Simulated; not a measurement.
# What HF and r²SCAN cost for GeSi2H2F

GeSi2H2F (SMILES [F][Ge]#[Si][SiH2]) has 6 atoms, and is taken here as neutral and with spin multiplicity 2. A run at the r²SCAN-D4/def2-SVP level (92 basis functions) took 4.5 s, on 2 threads of an Intel Xeon Platinum 8375C (Ice Lake). Every run below took under ten seconds.

Neighbour distances: Ge–Si 2.49 Å, Ge–F 1.88 Å, Si–Si 2.24 Å, Si–H 1.48 to 1.49 Å. Single points, run with an electronic-structure code. Settings: unrestricted. Each run used 2 threads of an Intel Xeon Platinum 8375C (Ice Lake).
- r²SCAN-D4 (def2-SVP, 92 functions; no search from other starts): 4.5 s; energy −2756.35180 hartree
- HF (STO-3G, 43 functions): 2.1 s; energy −2721.99267 hartree

No cost ratio is given, since the runs differ in settings. ⟨S²⟩ of the unrestricted determinant reaches 1.08, against 0.75 for a pure spin state.

The r²SCAN-D4/def2-SVP run was launched with `dft run input.yaml --threads 2 --pin off --max-ram 4350MiB --events-out events.jsonl --progress --plain --runs-dir runs`.

Each time is the wall time of a single run on a host shared with other jobs, which makes it rough. The program was a development build of December 2026, and later builds may differ in speed. Unless noted, its times include a search for a lower state from other starts. Results belong to these settings; their convergence is not shown here.
